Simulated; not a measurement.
# What PBE and RPA@PBE cost for Pt2H4

Pt2H4 has 6 atoms, and is taken here as neutral and with spin multiplicity 3, which need not be its ground state. A run at the RPA@PBE/def2-TZVP level (104 basis functions) finished in 2.2 s, on 4 threads of an Arm Neoverse V2, building on an earlier run.

Neighbour distances: Pt–Pt 2.54 Å, Pt–H 1.52 to 1.98 Å. Single points, computed with an electronic-structure code. Settings: def2-TZVP (104 functions); unrestricted; core potential; started from an earlier run. Each run used 4 threads of an Arm Neoverse V2.

| Method | Energy (hartree) | Correlation energy (hartree) | Wall time | Notes |
| --- | --- | --- | --- | --- |
| BLYP-D4 | −241.03447 | – | 1.4 s | no search from other starts |
| PBE-D4 | −241.15083 | – | 1.2 s | no search from other starts |
| r²SCAN-D4 | −241.16708 | – | 2.5 s | no search from other starts |
| HF | −239.08638 | – | 1.1 s | no search from other starts |
| BHLYP-D4 | −240.73236 | – | 1.8 s | no search from other starts |
| PBE0-D4 | −241.02945 | – | 2.6 s |  |
| ωB97M-V | −240.82565 | – | 6.5 s | no search from other starts |
| RPA@PBE | −240.30095 | −1.28421 | 2.2 s | no frozen orbitals; no search from other starts |

No ratio to PBE-D4 is drawn for the higher levels, because of different settings or a start from an earlier run.

The RPA@PBE run was launched with `dft run in.yaml --threads 4 --pin off --events-out ev --progress --plain --max-ram 3916MiB`.

Each time is the wall time of a single run on a host shared with other jobs, which makes it rough. The times of the program are those of a development build of December 2026. Unless noted, its times include a search for a lower state from other starts. Results belong to these settings; their convergence is not shown here.
